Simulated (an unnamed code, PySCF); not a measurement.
# What CCSD(T) cost for C2HClF4

C2HClF4 (SMILES FC(Cl)C(F)(F)F) has 8 atoms, and is taken here as neutral and with spin multiplicity 1. A run at the CCSD(T)/def2-TZVPP level (242 basis functions) finished in 4.0 min in the unnamed code, on 4 threads of an Intel Xeon at 2.7 GHz.

Neighbour distances: C–Cl 1.75 Å, C–F 1.32 to 1.35 Å, C–C 1.53 Å, C–H 1.09 Å. Single points, run with the unnamed code. Each run used 4 threads of an Intel Xeon at 2.7 GHz.

| Method | Basis | Energy (hartree) | Correlation energy (hartree) | HOMO–LUMO gap (eV) | Dipole (D) | Wall time | Notes |
| --- | --- | --- | --- | --- | --- | --- | --- |
| LDA | def2-TZVPP (242 functions) | −931.92084 | – | 6.85 | – | 1.8 s |  |
| revPBE-D4 | def2-TZVPP (242 functions) | −936.38733 | – | 7.00 | – | 2.8 s |  |
| B97M-V | def2-TZVPP (242 functions) | −936.34972 | – | 7.81 | – | 8.5 s |  |
| r²SCAN-D4 | def2-TZVPP (242 functions) | −936.38161 | – | 7.60 | 1.34 | 4.7 s | also forces |
| CAM-B3LYP-D4 | def2-TZVPP (242 functions) | −936.50690 | – | 12.26 | – | 4.7 s |  |
| HSE06-D4 | def2-TZVPP (242 functions) | −935.97359 | – | 8.84 | – | 4.7 s |  |
| PBE0-D4 | def2-TZVPP (242 functions) | −936.00112 | – | 9.64 | – | 3.6 s |  |
| B2PLYP | def2-TZVPP (242 functions) | −936.20601 | – | – | – | 7.0 s | 11 frozen orbitals |
| MP2 | def2-QZVPP (442 functions) | −935.46033 | −1.63398 | – | – | 25 s | 11 frozen orbitals |
| RPA@PBE | def2-TZVPP (242 functions) | −935.97323 | −2.26991 | – | – | 8.0 s | 11 frozen orbitals |
| CCSD(T) | def2-TZVPP (242 functions) | −935.36482 | −1.57145 | – | – | 4.0 min | 11 frozen orbitals |

With matching settings and hardware, B2PLYP/def2-TZVPP took about 4.0 times as long as LDA/def2-TZVPP, RPA@PBE/def2-TZVPP about 4.6 times and CCSD(T)/def2-TZVPP about 130 times. No ratio to LDA/def2-TZVPP is drawn for r²SCAN-D4/def2-TZVPP or MP2/def2-QZVPP, since the runs differ in settings.

Neighbour distances: C–Cl 1.75 Å, C–F 1.32 to 1.35 Å, C–C 1.53 Å, C–H 1.09 Å. Single points, run with the unnamed code. Settings: STO-3G (40 functions).

| Method | Energy (hartree) | Correlation energy (hartree) | HOMO–LUMO gap (eV) | Wall time | Hardware | Notes |
| --- | --- | --- | --- | --- | --- | --- |
| HF | −922.11747 | – | 19.83 | 0.50 s | 1 thread, Intel Xeon Platinum 8488C (Sapphire Rapids) |  |
| CCSDT(Q) | −922.33428 | −0.21680 | – | 8.7 s | 1 thread, Arm Neoverse V1 | 11 frozen orbitals |

No cost ratio is given, since the runs differ in hardware and settings.

Another geometry was used too. Neighbour distances: C–Cl 1.77 Å, C–F 1.33 to 1.36 Å, C–C 1.54 Å, C–H 1.09 Å. Single points, computed with PySCF 2.14.0. Settings: def2-TZVPD (289 functions); density fitting. Hardware for each run: 2 threads of an Arm Neoverse V2.

| Method | Energy (hartree) | HOMO–LUMO gap (eV) | Dipole (D) |
| --- | --- | --- | --- |
| PBE | −935.96343 | 6.64 | 1.31 |
| r²SCAN | −936.38272 | 7.30 | 1.36 |
| HF | −933.79262 | 14.65 | 1.64 |
| ωB97M-V | −936.47908 | 12.72 | 1.43 |

The CCSD(T)/def2-TZVPP run was launched with `dft run in.yaml --threads 4 --pin off --events-out ev --progress --plain --max-ram 10444MiB`.

Times are wall-clock times, each measured once on a host shared with other jobs, which makes it rough. The unnamed code was a development build of December 2026, and later builds may differ in speed. Unless noted, its times include a search for a lower state from other starts. The results hold for the settings shown, and need not be converged.
